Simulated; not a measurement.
# What PBE and CCSD(T) cost for H3S

H3S has 4 atoms, and is taken here with a charge of +1 and with spin multiplicity 5, which need not be its ground state. A run at the CCSD(T)/def2-QZVPP level (160 basis functions) took 9.0 s, on 4 threads of an Arm Neoverse V1. Every run below took under a minute.

Neighbour distances: S–H 1.36 to 1.52 Å. The geometry need not be a minimum. Single points, computed with an electronic-structure code.

| Method | Basis | Energy (hartree) | Correlation energy (hartree) | Wall time | Hardware | Notes |
| --- | --- | --- | --- | --- | --- | --- |
| PBE | 6-31G (19 functions) | −398.88493 | – | 0.42 s | 1 thread, Arm Neoverse V1 | unrestricted |
| r²SCAN | 6-31G (19 functions) | −399.03267 | – | 1.0 s | 1 thread, Arm Neoverse V1 | unrestricted |
| HF | 6-31G (19 functions) | −398.38728 | – | 0.12 s | 1 thread, Arm Neoverse V1 | unrestricted |
| B3LYP | 6-31G (19 functions) | −399.07598 | – | 0.54 s | 1 thread, Arm Neoverse V1 | unrestricted |
| PBE0 | 6-31G (19 functions) | −398.91406 | – | 0.42 s | 1 thread, Arm Neoverse V1 | unrestricted |
| ωB97M-V | 6-31G (19 functions) | −399.00183 | – | 2.4 s | 1 thread, Arm Neoverse V1 | unrestricted |
| B2PLYP | 6-31G (19 functions) | −398.88122 | – | 0.48 s | 1 thread, Arm Neoverse V1 | 5 frozen orbitals; unrestricted |
| RPA@PBE | 6-31G (19 functions) | −398.48311 | −0.10603 | 0.51 s | 1 thread, Arm Neoverse V1 | 5 frozen orbitals; unrestricted |
| CCSD(T) | 6-31G (19 functions) | −398.44154 | −0.05426 | 0.39 s | 1 thread, Arm Neoverse V1 | 5 frozen orbitals; unrestricted |
| CCSD(T) | def2-QZVPP (160 functions) | −398.71705 | −0.18625 | 9.0 s | 4 threads, Arm Neoverse V1 | 5 frozen orbitals; unrestricted |
| CCSDT(Q) | 6-31G (19 functions) | −398.44187 | −0.05457 | 2.3 s | 1 thread, Arm Neoverse V1 | 5 frozen orbitals; unrestricted |
| CCSDTQ | 6-31G (19 functions) | −398.44188 | −0.05458 | 13 s | 1 thread, Arm Neoverse V1 | 5 frozen orbitals; unrestricted |
| full CI | 6-31G (19 functions) | −398.44187 | – | 1.2 s | 1 thread, Arm Neoverse V1 | 5 frozen orbitals; restricted open-shell |
| full CI | 6-31G (19 functions) | −398.44187 | – | 2.2 s | 1 × NVIDIA H100 + 1 thread, AMD EPYC 7R13 (Zen 3) | 5 frozen orbitals; restricted open-shell |

No ratio to PBE/6-31G is drawn for the higher levels, because of different hardware or settings or searches for a lower state. CCSDTQ/6-31G lies 0.34 millihartree below CCSD(T)/6-31G.

The CCSD(T)/def2-QZVPP run was launched with `dft run in.yaml --threads 4 --pin off --events-out ev --progress --plain --max-ram 9574MiB`.

Each time is the wall time of a single run on a host shared with other jobs, which makes it rough. Other jobs may have used the GPU too. The times of the program are those of a development build of December 2026. Unless noted, its times include a search for a lower state from other starts. The results hold for the settings shown, and need not be converged.
